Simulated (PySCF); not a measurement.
# How long does B3LYP take for C6H6BrNO?

C6H6BrNO (SMILES CC(=O)c1[nH]ccc1Br) has 15 atoms, and is taken here as neutral and with spin multiplicity 1. A run at the B3LYP/def2-SVP level (174 basis functions) took 15 s in PySCF, on 1 thread of an Arm Neoverse V2. Every run below took under a minute.

Neighbour distances include: C–Br 1.88 Å, C–O 1.22 Å, C–N 1.34 to 1.37 Å, C–C 1.38 to 1.50 Å. NMR calculation, run with PySCF 2.14.0 (with in-house routines). Settings: pcSseg-1 (207 functions); density fitting; continuum solvent, chloroform. WP04 took 37 s on 1 thread of an Arm Neoverse V2. Result: mean C shielding 51.1 ppm, mean H shielding 26.82 ppm, HOMO–LUMO gap 4.46 eV.

The geometry is the same as above. Single point, run with PySCF 2.14.0 (with in-house routines). Settings: def2-SVP (174 functions); density fitting; continuum solvent, chloroform. B3LYP took 15 s on 1 thread of an Arm Neoverse V2. Result: energy −2935.83658 hartree, HOMO–LUMO gap 5.12 eV, dipole 2.34 D.

Each time is the wall time of a single run on a host shared with other jobs, which makes it rough. Results belong to these settings; their convergence is not shown here.
